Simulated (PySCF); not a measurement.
C7H12O: results and run times by method

C7H12O (SMILES CCCC1CC(=O)C1) has 20 atoms, and is taken here as neutral and with spin multiplicity 1. An NMR calculation at the PBE0/pcSseg-1 level (196 basis functions) needed 34 s in PySCF, on 1 thread of an Arm Neoverse V1.

Neighbour distances: C–O 1.20 Å, C–C 1.51 to 1.54 Å, C–H 1.09 Å. NMR calculations with field gradients, computed with PySCF 2.14.0 (with in-house routines). Settings: density fitting. Each one ran with 1 thread of an Arm Neoverse V1.

Method  Basis                     Mean C shielding (ppm)  Mean H shielding (ppm)  HOMO–LUMO gap (eV)  Wall time  Notes
PW91    6-311G** (216 functions)  121.6                   29.99                   3.97                36 s       continuum solvent, acetonitrile; also a triplet excitation
PBE0    pcSseg-1 (196 functions)  124.8                   29.86                   6.54                34 s

No ratio is drawn from the two times, since the runs differ in settings.

Each time is the wall time of a single run on a shared host, where other jobs can slow it. The results hold for the settings shown, and need not be converged.
